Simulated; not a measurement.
# NaSi54 at 3 levels of theory: results, times and hardware

The system is a supercell of composition NaSi54 with a charge of −1 per cell. A run at the HSE06 level (55 atoms, 1×1×1 shifted k mesh) finished in 55 s, on 8 threads of an Intel Xeon 6975P-C (Granite Rapids), building on an earlier run. Every run below took under a minute.

Cell: 55 atoms, edges of 11.603 Å, angles of 60°, 20.08 Å³ per atom. Single points with forces, computed with an electronic-structure code. Settings: no spin polarisation. Hardware for each run: 8 threads of an Intel Xeon 6975P-C (Granite Rapids).

| Method | Basis | k mesh | Gap (eV) | Largest force (eV/Å) | Wall time | Notes |
| --- | --- | --- | --- | --- | --- | --- |
| PBE | PAW (an earlier set), 420 eV | 2×2×2 shifted | 0.02 | 0.005 | 6.1 s | started from an earlier run; also populations and analysis of states |
| r²SCAN | PAW (an earlier set), 500 eV | 2×2×2 shifted | 0.02 | 0.065 | 23 s |  |
| HSE06 | PAW (an earlier set), 420 eV | 1×1×1 shifted | – | 0.304 | 55 s | started from an earlier run; also populations and analysis of states |

No ratio to PBE is drawn for r²SCAN or HSE06, since the runs differ in settings. At one k point in this cell, the results of HSE06 may be off.

The HSE06 run was launched with `dft run input.yaml --threads 8 --pin off --max-ram 18841MiB --backend cpu --events-out ev --progress --plain --runs-dir out`.

Times are wall-clock times, each measured once on a shared host, where other jobs can slow it. The times of the program are those of a development build of December 2026. Gaps lie between the cell's highest filled and lowest empty level on the k mesh. Results belong to these settings; their convergence is not shown here.
